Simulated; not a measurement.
# How long does r²SCAN take for W2B5?

The system is a crystal of composition W2B5. A relaxation of cell and atoms at the r²SCAN level (7 atoms, 6×6×6 k mesh) needed 73 s, on 1 thread of an AMD EPYC 7R43 (Zen 3). Every run below took under five minutes.

Starting cell: 7 atoms, space group R-3m, edges of 7.190 Å, angles of 24.2°, 7.83 Å³ per atom. Relaxations of cell and atoms, run with an electronic-structure code. Settings: no spin polarisation.
- LDA (plane waves to 420 eV with PAW; 7×7×7 mesh): 11 s on 4 threads of an Arm Neoverse V1; relaxed volume 8.12 Å³/atom, no gap
- PBE (plane waves to 420 eV with PAW; 7×7×7 mesh): 10 s on 4 threads of an Arm Neoverse V1; relaxed volume 8.44 Å³/atom, no gap
- r²SCAN (plane waves to 500 eV with PAW; 6×6×6 mesh): 73 s on 1 thread of an AMD EPYC 7R43 (Zen 3); relaxed volume 8.34 Å³/atom, no gap

No ratio to PBE is drawn for r²SCAN, since the runs differ in hardware and settings.

The r²SCAN run was launched with `dft run input.yaml --threads 1 --pin off --max-ram 2560MiB --backend cpu --events-out ev --progress --plain --runs-dir out`.

Times are wall-clock times, each measured once on a shared host, where other jobs can slow it. The times of the program are those of a development build of December 2026. The results hold for the settings shown, and need not be converged.
